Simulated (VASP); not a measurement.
# Timings for Ge2Sb2O: PBE and r²SCAN

The system is a crystal of composition Ge2Sb2O. A run at the r²SCAN level (5 atoms, 12×12×4 k mesh) took 16 min in VASP, with 1 MPI rank on an Intel Xeon.

Cell: 5 atoms, space group P-3m1, edges of 4.198, 4.198 and 9.294 Å, angles of 90°, 90° and 120°, 28.36 Å³ per atom. Single points with forces and stress, run with VASP 6.6.1. Settings: a 12×12×4 k mesh; no spin polarisation.

| Method | Basis | Gap (eV) | Pressure (GPa) | Largest force (eV/Å) | Wall time | Hardware | Notes |
| --- | --- | --- | --- | --- | --- | --- | --- |
| PBE | PAW (Ge_d, O, Sb), 520 eV | 0.23 | 0.0 | 0.045 | 2.1 min | 1 MPI rank, Intel Xeon 6975P-C (Granite Rapids) | also fields on a grid |
| r²SCAN | PAW (Ge_d, O, Sb), 660 eV | 0.49 | −2.0 | 0.266 | 16 min | 1 MPI rank, Intel Xeon |  |

No ratio is drawn from the two times, since the runs differ in hardware and settings. The time of r²SCAN includes a first step with PBE, which took 5.3 min.

Each step of the r²SCAN run was launched with `mpirun -np 1 vasp_std > vasp.out`.

Each time is the wall time of a single run on a shared host, where other jobs can slow it. Gaps are read on the k mesh, which can miss the band edges. Results belong to these settings; their convergence is not shown here.
